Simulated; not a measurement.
# What HF and r²SCAN cost for SnSi2HF

SnSi2HF (SMILES F[Si]#[Si][SnH]) has 5 atoms, and is taken here as neutral and with spin multiplicity 1. A run at the r²SCAN-D4/def2-SVP level (81 basis functions) took 1.6 s, on 2 threads of an Intel Xeon Platinum 8259CL (Cascade Lake). Every run below took under ten seconds.

Neighbour distances: Sn–Si 2.47 Å, Si–Si 2.24 Å, Si–F 1.68 Å, Sn–H 1.85 Å. Single points, run with an electronic-structure code. Hardware for each run: 2 threads of an Intel Xeon Platinum 8259CL (Cascade Lake).

| Method | Basis | Energy (hartree) | HOMO–LUMO gap (eV) | Wall time | Notes |
| --- | --- | --- | --- | --- | --- |
| r²SCAN-D4 | def2-SVP (81 functions) | −893.39859 | 1.45 | 1.6 s | no search from other starts; core potential |
| HF | STO-3G (51 functions) | −6632.96433 | – | 0.89 s |  |

No cost ratio is given, since the runs differ in settings.

The r²SCAN-D4/def2-SVP run was launched with `dft run input.yaml --threads 2 --pin off --max-ram 4350MiB --events-out events.jsonl --progress --plain --runs-dir runs`.

Each time is the wall time of a single run on a host shared with other jobs, which makes it rough. The program was a development build of December 2026, and later builds may differ in speed. Unless noted, its times include a search for a lower state from other starts. Results belong to these settings; their convergence is not shown here.
